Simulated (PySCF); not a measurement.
# C4H12N2Si: results and run times by method

C4H12N2Si (SMILES CC(C)C=NN[SiH3]) has 19 atoms, and is taken here as neutral and with spin multiplicity 1. An NMR calculation at the PBE0/pcSseg-1 level (186 basis functions) finished in 23 s in PySCF, on 1 thread of an Arm Neoverse V2.

Neighbour distances include: Si–N 1.73 Å, N–N 1.34 Å, C–N 1.27 Å, C–C 1.51 to 1.53 Å. NMR calculations with field gradients, computed with PySCF 2.14.0 (with in-house routines). Settings: pcSseg-1 (186 functions); density fitting. Each run used 1 thread of an Arm Neoverse V2.

| Method | Mean C shielding (ppm) | Mean H shielding (ppm) | HOMO–LUMO gap (eV) | Wall time | Notes |
| --- | --- | --- | --- | --- | --- |
| HCTH407 | 130.6 | 28.74 | 4.64 | 22 s | continuum solvent, tetrahydrofuran; also a triplet excitation |
| PBE0 | 133.0 | 28.83 | 6.76 | 23 s | continuum solvent, benzene |

No cost ratio is given, since the runs differ in settings.

Times are wall-clock times, each measured once on a shared host, where other jobs can slow it. Results belong to these settings; their convergence is not shown here.
